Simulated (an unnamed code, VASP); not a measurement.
# How long does r²SCAN take for MoGaAs3?

The system is a crystal of composition MoGaAs3. A relaxation of cell and atoms at the r²SCAN+rVV10 level (10 atoms, 6×6×6 k mesh) finished in 83 s in the unnamed code, on 4 threads of an Arm Neoverse V2.

Starting cell: 10 atoms, space group P6_3/mmc, edges of 6.341, 6.341 and 5.553 Å, angles of 90°, 90° and 120°, 19.34 Å³ per atom. Relaxation of cell and atoms, run with the unnamed code. Settings: plane waves to 500 eV with PAW; a 6×6×6 k mesh; no spin polarisation. r²SCAN+rVV10 took 83 s on 4 threads of an Arm Neoverse V2. Result: relaxed volume 19.69 Å³/atom, no gap.

The cell is the same as at the start above. Single point with forces, stress and fields on a grid, run with VASP 6.6.1. Settings: plane waves to 520 eV with PAW (As, Ga_d, Mo_sv); a 6×6×6 k mesh; no spin polarisation; PBEsol. Result: no gap, pressure 0.3 GPa.

The r²SCAN+rVV10 run was launched with `dft run input.yaml --threads 4 --pin off --max-ram 4608MiB --backend cpu --events-out ev --progress --plain --runs-dir out`.

Each time is the wall time of a single run on a shared host, where other jobs can slow it. The unnamed code was a development build of December 2026, and later builds may differ in speed. Results belong to these settings; their convergence is not shown here.
